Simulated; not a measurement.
# How long does CCSD(T) take for Si3S5?

Si3S5 has 8 atoms, and is taken here as neutral and with spin multiplicity 1. A run at the CCSD(T)/def2-SVP level (144 basis functions) finished in 16 s, on 4 threads of an Arm Neoverse V2, building on an earlier run. Every run below took under a minute.

Neighbour distances: Si–S 1.96 to 2.20 Å. Single points, computed with an electronic-structure code. Settings: no search from other starts; started from an earlier run. Each one ran with 4 threads of an Arm Neoverse V2.

| Method | Basis | Energy (hartree) | Correlation energy (hartree) | HOMO–LUMO gap (eV) | Dipole (D) | Wall time | Notes |
| --- | --- | --- | --- | --- | --- | --- | --- |
| PBE-D4 | def2-TZVP (296 functions) | −2858.48818 | – | 2.11 | 2.13 | 5.5 s | also forces |
| r²SCAN-D4 | def2-TZVP (296 functions) | −2859.53688 | – | 2.36 | – | 12 s |  |
| HSE06-D4 | def2-TZVP (296 functions) | −2858.64864 | – | 3.09 | – | 11 s |  |
| PBE0-D4 | def2-TZVP (296 functions) | −2858.70299 | – | 3.85 | – | 14 s |  |
| r²SCANh-D4 | def2-TZVP (296 functions) | −2859.51776 | – | 3.02 | – | 16 s |  |
| B2PLYP | def2-TZVP (296 functions) | −2858.73985 | – | – | – | 15 s | 40 frozen orbitals |
| MP2 | def2-TZVP (296 functions) | −2855.86184 | −1.14238 | – | – | 9.5 s | 40 frozen orbitals |
| CCSD(T) | def2-SVP (144 functions) | −2854.70036 | −0.98463 | – | – | 16 s | 40 frozen orbitals |

No ratio to PBE-D4/def2-TZVP is drawn for the higher levels, since the runs differ in settings.

The CCSD(T)/def2-SVP run was launched with `dft run in.yaml --threads 4 --pin off --events-out ev --progress --plain --max-ram 4787MiB`.

Each time is the wall time of a single run on a shared host, where other jobs can slow it. The program was a development build of December 2026, and later builds may differ in speed. Results belong to these settings; their convergence is not shown here.
